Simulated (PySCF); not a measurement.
How long does G₀W₀@PBE0 take for CH3KS?

The system is CH3KS in a periodic box. A run at the G₀W₀@PBE0 level (6 atoms, 1×1×1 k mesh) finished in 24 s in PySCF, on 2 threads of an Intel Xeon at 2.7 GHz, building on an earlier run. Every run below took under a minute.

Cell: 6 atoms, edges of 13.000, 12.000 and 12.000 Å, angles of 90°. Single points, run with PySCF 2.14.0. Settings: Gaussian basis def2-svp (all-electron); a 1×1×1 k mesh; no spin polarisation; integrals read from an earlier run. Each run used 2 threads of an Intel Xeon at 2.7 GHz.

Method     Gap (eV)  Correlation energy (eV/atom)  Wall time  Notes
RPA@PBE    –         −2.441                        34 s       11 frozen bands; time includes a second solve with a finite-size correction
G₀W₀@PBE0  4.74      –                             24 s       11 frozen bands

No cost ratio is given, because of a start from an earlier run. The 4.74 eV of G₀W₀@PBE0 is a quasiparticle gap; its starting point has 2.77 eV.

The G₀W₀@PBE0 run was launched with:
    OMP_NUM_THREADS=2 python -u run.py > log

Times are wall-clock times, each measured once on a host shared with other jobs, which makes it rough. Gaps lie between the cell's highest filled and lowest empty level on the k mesh. The results hold for the settings shown, and need not be converged.
